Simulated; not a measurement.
C6H3In at 11 levels of theory: results, times and hardware

C6H3In (SMILES C#[C][In]([C]#C)[C]#C) has 10 atoms, and is taken here as neutral and with spin multiplicity 1. A run at the CCSD(T)/def2-TZVPP level (278 basis functions) needed 12 s, on one NVIDIA H100 GPU and 2 threads of an AMD EPYC 7R13 (Zen 3).

Neighbour distances: In–C 2.07 Å, C–C 1.21 Å, C–H 1.07 Å. Single points, run with an electronic-structure code. Settings: core potential. Each run used one NVIDIA H100 GPU and 2 threads of an AMD EPYC 7R13 (Zen 3).

Method     Basis                       Energy (hartree)  Correlation energy (hartree)  HOMO–LUMO gap (eV)  Wall time  Notes
LDA        def2-TZVPP (278 functions)  −417.98300        –                             3.98                2.7 s
BLYP-D4    def2-TZVPP (278 functions)  −420.35122        –                             3.96                3.7 s
B97M-V     def2-TZVPP (278 functions)  −420.45934        –                             4.33                4.4 s
r²SCAN-D4  def2-TZVPP (278 functions)  −420.37860        –                             4.49                7.5 s      also forces
HSE06-D4   def2-TZVPP (278 functions)  −420.14737        –                             5.25                8.5 s
PBE0-D4    def2-TZVPP (278 functions)  −420.16212        –                             6.02                3.3 s
ωB97X-V    def2-TZVPP (278 functions)  −420.35966        –                             10.29               7.0 s
B2PLYP     def2-TZVPP (278 functions)  −420.04941        –                             –                   5.5 s      10 frozen orbitals
MP2        def2-QZVPP (514 functions)  −419.48654        −1.40869                      –                   7.5 s      10 frozen orbitals
RPA@PBE    def2-TZVPP (278 functions)  −419.78052        −1.78421                      –                   8.0 s      10 frozen orbitals
CCSD(T)    def2-TZVPP (278 functions)  −419.30702        −1.23933                      –                   12 s       10 frozen orbitals

No ratio to LDA/def2-TZVPP is drawn for the higher levels, because of different settings or a GPU on a shared host.

The CCSD(T)/def2-TZVPP run was launched with:
    dft run in.yaml --threads 2 --pin off --events-out ev --progress --plain --max-ram 32768MiB --backend cuda --devices 0, --max-vram 18GiB

Times are wall-clock times, each measured once on a shared host, where other jobs can slow it. Other jobs may have used the GPU too. The times of the program are those of a development build of December 2026. Unless noted, its times include a search for a lower state from other starts. The results hold for the settings shown, and need not be converged.
